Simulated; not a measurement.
CH5AlNO: results and run times by method

CH5AlNO (SMILES N[CH][AlH][OH]) has 9 atoms, and is taken here as neutral and with spin multiplicity 2. A run at the r²SCAN-D4/def2-SVP level (85 basis functions) needed 1.9 s, on 2 threads of an Arm Neoverse V2. Every run below took under ten seconds.

Neighbour distances include: Al–O 1.64 Å, Al–C 1.94 Å, C–N 1.39 Å, Al–H 1.53 Å. Single points, computed with an electronic-structure code. Settings: unrestricted. Each one ran with 2 threads of an Arm Neoverse V2.

Method     Basis                    Energy (hartree)  Wall time  Notes
r²SCAN-D4  def2-SVP (85 functions)  −413.19167        1.9 s      no search from other starts
HF         STO-3G (29 functions)    −406.85774        0.10 s

No ratio is drawn from the two times, since the runs differ in settings.

The r²SCAN-D4/def2-SVP run was launched with:
    dft run input.yaml --threads 2 --pin off --max-ram 4350MiB --events-out events.jsonl --progress --plain --runs-dir runs

Each time is the wall time of a single run on a host shared with other jobs, which makes it rough. The program was a development build of December 2026, and later builds may differ in speed. Unless noted, its times include a search for a lower state from other starts. The results hold for the settings shown, and need not be converged.
